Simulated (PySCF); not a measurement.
# C12H15BrSe: results and run times by method

C12H15BrSe (SMILES CCCCC(=CBr)[Se]c1ccccc1) has 29 atoms, and is taken here as neutral and with spin multiplicity 1. An NMR calculation at the PBE0/pcSseg-1 level (361 basis functions) took 3.7 min in PySCF, on 1 thread of an Arm Neoverse V1. Every run below took under five minutes.

Neighbour distances: C–Br 1.89 Å, C–Se 1.91 Å, C–C 1.34 to 1.53 Å, C–H 1.09 to 1.10 Å. NMR calculations, computed with PySCF 2.14.0 (with in-house routines). Settings: pcSseg-1 (361 functions); density fitting. Each run used 1 thread of an Arm Neoverse V1.

| Method | Mean C shielding (ppm) | Mean H shielding (ppm) | HOMO–LUMO gap (eV) | Wall time | Notes |
| --- | --- | --- | --- | --- | --- |
| PBE | 79.8 | 27.46 | 3.10 | 3.4 min |  |
| PBE0 | 83.2 | 27.52 | 5.05 | 3.7 min | also field gradients and fields on a grid |

No ratio is drawn from the two times, since the runs differ in settings.

Times are wall-clock times, each measured once on a host shared with other jobs, which makes it rough. The results hold for the settings shown, and need not be converged.
